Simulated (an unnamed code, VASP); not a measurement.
What r²SCAN cost for Al3As

The system is a crystal of composition Al3As. A relaxation of cell and atoms at the r²SCAN level (4 atoms, 4×4×4 k mesh) finished in 21 s in the unnamed code, on 1 thread of an Intel Xeon Platinum 8488C (Sapphire Rapids).

Starting cell: 4 atoms, space group Pm-3m, edges of 4.366 Å, angles of 90°, 20.81 Å³ per atom. Relaxation of cell and atoms, run with the unnamed code. Settings: plane waves to 500 eV with PAW; a 4×4×4 k mesh; no spin polarisation. r²SCAN took 21 s on 1 thread of an Intel Xeon Platinum 8488C (Sapphire Rapids). Result: relaxed volume 33.53 Å³/atom, no gap.

Starting cell: 4 atoms, space group Pm-3m, edges of 4.102 Å, angles of 90°, 17.25 Å³ per atom. Relaxation of cell and atoms, computed with VASP 6.6.1. Settings: plane waves to 500 eV with PAW (Al, As); a 12×12×12 k mesh; no spin polarisation; PBE. Result: relaxed volume 17.59 Å³/atom, no gap.

The r²SCAN run was launched with:
    dft run input.yaml --threads 1 --pin off --max-ram 2560MiB --backend cpu --events-out ev --progress --plain --runs-dir out

Times are wall-clock times, each measured once on a shared host, where other jobs can slow it. The unnamed code was a development build of December 2026, and later builds may differ in speed. Results belong to these settings; their convergence is not shown here.
